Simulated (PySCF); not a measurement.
# How long does TPSSh take for Ce2O4?

Ce2O4 has 6 atoms, and is taken here as neutral and with spin multiplicity 1. A run at the TPSSh level (116 basis functions) finished in 23 s in PySCF, on 2 threads of an AMD EPYC 7R43 (Zen 3), building on an earlier run.

Neighbour distances: Ce–Ce 3.33 Å, Ce–O 1.87 to 2.14 Å. Single points with forces, run with PySCF 2.14.0. Settings: Ce lcecp-2-SVP with ECP46, O def2-SVP (116 functions); density fitting; started from an earlier run. Each run used 2 threads of an AMD EPYC 7R43 (Zen 3).

| Method | Energy (hartree) | HOMO–LUMO gap (eV) | Dipole (D) | Wall time |
| --- | --- | --- | --- | --- |
| PBE | −377.82939 | 2.78 | 10.22 | 20 s |
| TPSS | −378.12524 | 2.96 | 10.58 | 26 s |
| r²SCAN | −377.95607 | 3.39 | 10.85 | 24 s |
| TPSSh | −378.05340 | 3.70 | 10.94 | 23 s |

No ratio to PBE is drawn for TPSS, r²SCAN or TPSSh, because of a start from an earlier run.

The TPSSh run was launched with `OMP_NUM_THREADS=2 python run.py`.

Each time is the wall time of a single run on a shared host, where other jobs can slow it. The results hold for the settings shown, and need not be converged.
